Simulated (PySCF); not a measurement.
# SbHCl2 at 9 levels of theory: results, times and hardware

SbHCl2 has 4 atoms, and is taken here as neutral and with spin multiplicity 1. A run at the CCSD(T)/def2-TZVPP level (148 basis functions) finished in 2.9 min in PySCF, on 1 thread of an Intel Xeon 6975P-C (Granite Rapids). Every run below took under five minutes.

Neighbour distances: Sb–Cl 2.34 Å, Sb–H 1.72 Å. Single points, run with PySCF 2.14.0. Settings: def2-TZVPP (148 functions); density fitting; core potential. Each run used 1 thread of an Intel Xeon 6975P-C (Granite Rapids).

| Method | Energy (hartree) | Correlation energy (hartree) | HOMO–LUMO gap (eV) | Dipole (D) | Wall time | Notes |
| --- | --- | --- | --- | --- | --- | --- |
| PBE-D4 | −1160.98022 | – | 4.25 | 2.56 | 8.1 s |  |
| SVWN5 | −1158.02882 | – | 4.13 | 2.56 | 5.7 s |  |
| r²SCAN-D4 | −1161.38932 | – | 4.72 | 2.65 | 12 s |  |
| B3LYP-D4 | −1161.47432 | – | 5.76 | 2.75 | 6.0 s |  |
| PBE0-D4 | −1161.06132 | – | 6.18 | 2.70 | 6.3 s |  |
| ωB97M-V | −1161.26780 | – | 10.10 | 2.76 | 31 s |  |
| PBE-QIDH | −1160.68758 | – | – | – | 6.3 s | 14 frozen orbitals |
| MP2 | −1159.65975 | −0.72034 | – | – | 1.7 s | 14 frozen orbitals |
| CCSD(T) | −1159.71472 | −0.77531 | – | – | 2.9 min | 14 frozen orbitals |

At the same numerical settings on the same kind of machine, ωB97M-V took about 3.8 times as long as PBE-D4, PBE-QIDH about 0.78 times and CCSD(T) about 22 times. A ratio under one can come from fewer iterations or a quieter host. No ratio to PBE-D4 is drawn for MP2, because of a very short run. MP2 gives 93 % of the correlation energy of CCSD(T).

The CCSD(T) run was launched with `python input.py`.

Each time is the wall time of a single run on a shared host, where other jobs can slow it. The results hold for the settings shown, and need not be converged.
